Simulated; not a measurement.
# HfGa2: results and run times by method

The system is a crystal of composition HfGa2. A run at the r²SCAN level (6 atoms, 8×8×6 k mesh) needed 60 s, on 1 thread of an Arm Neoverse V2. Every run below took under five minutes.

Cell: 6 atoms, space group P4/nmm, edges of 3.896, 3.896 and 7.056 Å, angles of 90°, 17.85 Å³ per atom. Single points with forces and stress, run with an electronic-structure code. Settings: an 8×8×6 k mesh; no spin polarisation. Each run used 1 thread of an Arm Neoverse V2.
- PBE (plane waves to 420 eV with PAW; also bands on a path, DOS, Bader charges, populations and fields on a grid): 1.9 min; no gap, pressure 0.0 GPa, largest force 0.001 eV/Å
- r²SCAN (plane waves to 500 eV with PAW): 60 s; no gap, pressure −3.1 GPa, largest force 0.060 eV/Å

No cost ratio is given, since the runs differ in settings.

The r²SCAN run was launched with `dft run input.yaml --threads 1 --pin off --max-ram 2560MiB --backend cpu --events-out ev --progress --plain --runs-dir out`.

Each time is the wall time of a single run on a host shared with other jobs, which makes it rough. The times of the program are those of a development build of December 2026. The results hold for the settings shown, and need not be converged.
